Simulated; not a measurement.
# How long does CCSD(T) take for C2H7P?

C2H7P (SMILES [CH2][PH2+]C) has 10 atoms, and is taken here with a charge of +1 and with spin multiplicity 2. A run at the CCSD(T)/def2-SVP level (81 basis functions) needed 6.3 s, on 2 threads of an Arm Neoverse V1. Every run below took under ten seconds.

Neighbour distances: C–P 1.77 to 1.80 Å, P–H 1.41 Å, C–H 1.09 to 1.10 Å. Single points, run with an electronic-structure code. Settings: unrestricted. Each one ran with 2 threads of an Arm Neoverse V1.

| Method | Basis | Energy (hartree) | Correlation energy (hartree) | Wall time | Notes |
| --- | --- | --- | --- | --- | --- |
| PBE0 | def2-TZVPD (180 functions) | −421.26820 | – | 5.7 s | also forces |
| MP2 | def2-TZVPP (202 functions) | −420.78926 | −0.46675 | 3.6 s | 7 frozen orbitals |
| CCSD(T) | def2-SVP (81 functions) | −420.54829 | −0.44143 | 6.3 s | 7 frozen orbitals |

No ratio to PBE0/def2-TZVPD is drawn for MP2/def2-TZVPP or CCSD(T)/def2-SVP, since the runs differ in settings.

Another geometry was used too. Neighbour distances: C–P 1.74 to 1.82 Å, P–H 1.38 Å, C–H 1.08 to 1.09 Å. Single point, computed with an electronic-structure code. Settings: def2-SVP (81 functions); unrestricted; no search from other starts. r²SCAN-D4 took 2.1 s on 2 threads of an Arm Neoverse V1. Result: energy −421.20947 hartree.

The CCSD(T)/def2-SVP run was launched with `dft run input.yaml --threads 2 --pin off --max-ram 4350MiB --events-out events.jsonl --progress --plain --runs-dir runs`.

Times are wall-clock times, each measured once on a host shared with other jobs, which makes it rough. The program was a development build of December 2026, and later builds may differ in speed. Unless noted, its times include a search for a lower state from other starts. Results belong to these settings; their convergence is not shown here.
